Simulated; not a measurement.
# C4H5NO2: results and run times by method

C4H5NO2 (SMILES NC1=COCC1=O) has 12 atoms, and is taken here as neutral and with spin multiplicity 1. A run at the CCSD(T)/def2-SVP level (123 basis functions) finished in 36 s, on 2 threads of an Arm Neoverse V1. Every run below took under a minute.

Neighbour distances include: C–O 1.23 to 1.43 Å, C–N 1.38 Å, C–C 1.37 to 1.53 Å, N–H 1.02 to 1.03 Å. Single points, run with an electronic-structure code. Each one ran with 2 threads of an Arm Neoverse V1.
- MP2 (def2-TZVPP, 287 functions; 7 frozen orbitals): 14 s; energy −359.96445 hartree, correlation energy −1.30124 hartree
- CCSD(T) (def2-SVP, 123 functions; 7 frozen orbitals): 36 s; energy −359.36910 hartree, correlation energy −1.12588 hartree

No ratio is drawn from the two times, since the runs differ in settings.

Another geometry was used too. Neighbour distances include: C–O 1.21 to 1.41 Å, C–N 1.38 Å, C–C 1.35 to 1.52 Å, N–H 1.01 Å. Single point, computed with an electronic-structure code. Settings: def2-SVP (123 functions); no search from other starts. r²SCAN-D4 took 3.3 s on 2 threads of an Arm Neoverse V1. Result: energy −360.14599 hartree, HOMO–LUMO gap 3.09 eV.

The CCSD(T)/def2-SVP run was launched with `dft run input.yaml --threads 2 --pin off --max-ram 5220MiB --events-out events.jsonl --progress --plain --runs-dir runs`.

Times are wall-clock times, each measured once on a shared host, where other jobs can slow it. The times of the program are those of a development build of December 2026. Unless noted, its times include a search for a lower state from other starts. Results belong to these settings; their convergence is not shown here.
